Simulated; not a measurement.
How long does HSE06 take for Si12CHO23?

The system is a supercell of composition Si12CHO23 with a charge of −1 per cell. A run at the HSE06 level (37 atoms, 1×1×1 shifted k mesh) took 15 s, on 8 threads of an Intel Xeon Platinum 8375C (Ice Lake), building on an earlier run.

Cell: 37 atoms, edges of 7.454, 7.454 and 10.042 Å, angles of 70.3°, 70.3° and 71.4°, 13.00 Å³ per atom. Single points with forces, computed with an electronic-structure code. Settings: a 1×1×1 shifted k mesh; no spin polarisation. Each one ran with 8 threads of an Intel Xeon Platinum 8375C (Ice Lake).

Method  Basis                         Gap (eV)  Largest force (eV/Å)  Wall time  Notes
PBE     PAW (an earlier set), 550 eV  2.97      0.013                 2.9 s
r²SCAN  PAW (an earlier set), 500 eV  3.40      0.332                 4.0 s
HSE06   PAW (an earlier set), 420 eV  4.24      0.408                 15 s       started from an earlier run; also populations and analysis of states

No ratio to PBE is drawn for r²SCAN or HSE06, since the runs differ in settings.

The HSE06 run was launched with:
    dft run input.yaml --threads 8 --pin off --max-ram 18841MiB --backend cpu --events-out ev --progress --plain --runs-dir out

Each time is the wall time of a single run on a host shared with other jobs, which makes it rough. The program was a development build of December 2026, and later builds may differ in speed. Gaps lie between the cell's highest filled and lowest empty level on the k mesh. The 1×1×1 mesh is coarse, and a denser one would cost more. The results hold for the settings shown, and need not be converged.
